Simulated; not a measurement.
# W2MoS6: results and run times by method

The system is a crystal of composition W2MoS6. A run at the r²SCAN level (9 atoms, 6×6×4 k mesh) needed 2.5 min, on 4 threads of an Intel Xeon Platinum 8259CL (Cascade Lake). Every run below took under five minutes.

Cell: 9 atoms, space group Cm, edges of 5.522, 5.522 and 7.661 Å, angles of 96.9°, 96.9° and 120°, 21.82 Å³ per atom. Single points, run with an electronic-structure code. Settings: a 6×6×4 k mesh; no spin polarisation. Each run used 4 threads of an Intel Xeon Platinum 8259CL (Cascade Lake).

| Method | Basis | Gap (eV) | Pressure (GPa) | Largest force (eV/Å) | Wall time | Notes |
| --- | --- | --- | --- | --- | --- | --- |
| PBE | PAW, 420 eV | 1.48 | – | – | 15 s | started from an earlier run; also analysis of states |
| r²SCAN | PAW, 500 eV | 1.56 | −1.5 | 0.239 | 2.5 min | also forces, stress, bands on a path, DOS, Bader charges, populations and fields on a grid |

No ratio is drawn from the two times, since the runs differ in settings.

The r²SCAN run was launched with `dft run input.yaml --threads 4 --pin off --max-ram 8192MiB --backend cpu --events-out ev --progress --plain --runs-dir out`.

Times are wall-clock times, each measured once on a shared host, where other jobs can slow it. The program was a development build of December 2026, and later builds may differ in speed. Gaps are read on the k mesh, which can miss the band edges. Results belong to these settings; their convergence is not shown here.
